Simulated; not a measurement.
# Timings for C6H6OSi: r²SCAN, CCSD(T) and more

C6H6OSi (SMILES C#CC1=CC=C[SiH]1O) has 14 atoms, and is taken here as neutral and with spin multiplicity 1. A run at the CCSD(T)/def2-SVP level (146 basis functions) needed 73 s, on 2 threads of an Arm Neoverse V1.

Neighbour distances include: Si–O 1.68 Å, Si–C 1.88 to 1.91 Å, C–C 1.23 to 1.48 Å, Si–H 1.50 Å. Single points, computed with an electronic-structure code. Each one ran with 2 threads of an Arm Neoverse V1.

| Method | Basis | Energy (hartree) | Correlation energy (hartree) | Wall time | Notes |
| --- | --- | --- | --- | --- | --- |
| MP2 | def2-TZVPP (343 functions) | −595.85795 | −1.28170 | 29 s | 12 frozen orbitals |
| CCSD(T) | def2-SVP (146 functions) | −595.25987 | −1.14076 | 73 s | 12 frozen orbitals |

No ratio is drawn from the two times, since the runs differ in settings.

Another geometry was used too. Neighbour distances include: Si–O 1.63 Å, Si–C 1.89 to 1.91 Å, C–C 1.20 to 1.45 Å, Si–H 1.45 Å. Single point, computed with an electronic-structure code. Settings: def2-SVP (146 functions); no search from other starts. r²SCAN-D4 took 4.5 s on 2 threads of an Arm Neoverse V1. Result: energy −596.38190 hartree, HOMO–LUMO gap 2.68 eV.

The CCSD(T)/def2-SVP run was launched with `dft run input.yaml --threads 2 --pin off --max-ram 5220MiB --events-out events.jsonl --progress --plain --runs-dir runs`.

Times are wall-clock times, each measured once on a shared host, where other jobs can slow it. The times of the program are those of a development build of December 2026. Unless noted, its times include a search for a lower state from other starts. The results hold for the settings shown, and need not be converged.
